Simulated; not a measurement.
# ZrZnCl6 at 2 levels of theory: results, times and hardware

The system is a crystal of composition ZrZnCl6. A relaxation of cell and atoms at the r²SCAN+rVV10 level (8 atoms, 4×4×4 k mesh) needed 6.5 min, on 4 threads of an Arm Neoverse V1. Every run below took under ten minutes.

Starting cell: 8 atoms, space group Amm2, edges of 6.334, 6.334 and 8.348 Å, angles of 90°, 90° and 93.8°, 41.78 Å³ per atom. Relaxation of cell and atoms, computed with an electronic-structure code. Settings: plane waves to 500 eV with PAW; a 4×4×4 k mesh; no spin polarisation. r²SCAN+rVV10 took 6.5 min on 4 threads of an Arm Neoverse V1. Result: relaxed volume 33.65 Å³/atom, gap 2.72 eV.

Starting cell: 8 atoms, edges of 4.774, 4.774 and 9.040 Å, angles of 90°, 90° and 89.5°, 25.75 Å³ per atom. Relaxation of cell and atoms, computed with an electronic-structure code. Settings: plane waves to 420 eV with PAW; a 4×4×2 k mesh; no spin polarisation. PBEsol took 2.5 min on 4 threads of an Arm Neoverse V1. Result: relaxed volume 41.78 Å³/atom, gap 3.15 eV.

The r²SCAN+rVV10 run was launched with `dft run input.yaml --threads 4 --pin off --max-ram 4608MiB --backend cpu --events-out ev --progress --plain --runs-dir out`.

Times are wall-clock times, each measured once on a shared host, where other jobs can slow it. The program was a development build of December 2026, and later builds may differ in speed. Gaps are read on the k mesh, which can miss the band edges. Results belong to these settings; their convergence is not shown here.
